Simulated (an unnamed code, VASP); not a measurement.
# How long does HSE06 take for Sr8Zr5Ti3O24?

The system is an interface cell of composition Sr8Zr5Ti3O24. A run at the HSE06 level (40 atoms, 4×4×1 k mesh) took 20 s in the unnamed code, on one NVIDIA GB200 GPU and 8 threads of an Arm Neoverse V2.

Cell: 40 atoms, edges of 3.891, 3.891 and 32.949 Å, angles of 90°. Single points with forces, populations and analysis of states, computed with the unnamed code. Settings: a 4×4×1 k mesh; no spin polarisation. Each one ran with one NVIDIA GB200 GPU and 8 threads of an Arm Neoverse V2.

| Method | Basis | Gap (eV) | Largest force (eV/Å) | Wall time |
| --- | --- | --- | --- | --- |
| r²SCAN | PAW, 500 eV | 2.32 | 0.066 | 2.6 s |
| HSE06 | PAW, 420 eV | 3.40 | 0.184 | 20 s |

No cost ratio is given, since the runs differ in settings.

Another structure of this composition: 40 atoms, edges of 4.130, 4.130 and 31.982 Å, angles of 90°. Single point with forces and stress, run with VASP 6.6.1. Settings: plane waves to 520 eV with PAW (O, Sr_sv, Ti_sv, Zr_sv); a 5×5×1 k mesh; no spin polarisation. PBEsol result: gap 1.75 eV, largest force 0.038 eV/Å.

The HSE06 run was launched with `dft run in.yaml --threads 8 --pin off --max-ram 118750MiB --runs-dir r --events-out ev --progress --plain --backend cuda --devices 0, --max-vram 170GiB`.

Each time is the wall time of a single run on a shared host, where other jobs can slow it. Other jobs may have used the GPU too. The times of the unnamed code are those of a development build of December 2026. Gaps lie between the cell's highest filled and lowest empty level on the k mesh. Results belong to these settings; their convergence is not shown here.
